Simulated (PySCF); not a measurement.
# Timings for GdNO3: BLYP, B3LYP and more

GdNO3 has 5 atoms, and is taken here with a charge of +2 and with spin multiplicity 1. A run at the B3LYP level (89 basis functions) finished in 3.6 s in PySCF, on 2 threads of an Arm Neoverse V1, building on an earlier run.

Neighbour distances: Gd–O 2.18 Å, Gd–N 2.68 Å, N–O 1.16 to 1.35 Å. Single points with forces, computed with PySCF 2.14.0. Settings: Gd lcecp-1-SVP with ECP53, O def2-SVP, N def2-SVP (89 functions); density fitting; 7 f electrons in the core, outside the multiplicity; started from an earlier run. Each one ran with 2 threads of an Arm Neoverse V1.
- BLYP: 4.1 s; energy −315.30501 hartree, HOMO–LUMO gap 3.76 eV
- HF: 2.0 s; energy −313.52006 hartree, HOMO–LUMO gap 13.26 eV
- B3LYP: 3.6 s; energy −315.34164 hartree, HOMO–LUMO gap 5.77 eV
- ωB97X: 4.8 s; energy −315.26593 hartree, HOMO–LUMO gap 11.14 eV

No ratio to BLYP is drawn for B3LYP or ωB97X, because of a start from an earlier run.

The B3LYP run was launched with `OMP_NUM_THREADS=2 python run.py`.

Times are wall-clock times, each measured once on a shared host, where other jobs can slow it. Results belong to these settings; their convergence is not shown here.
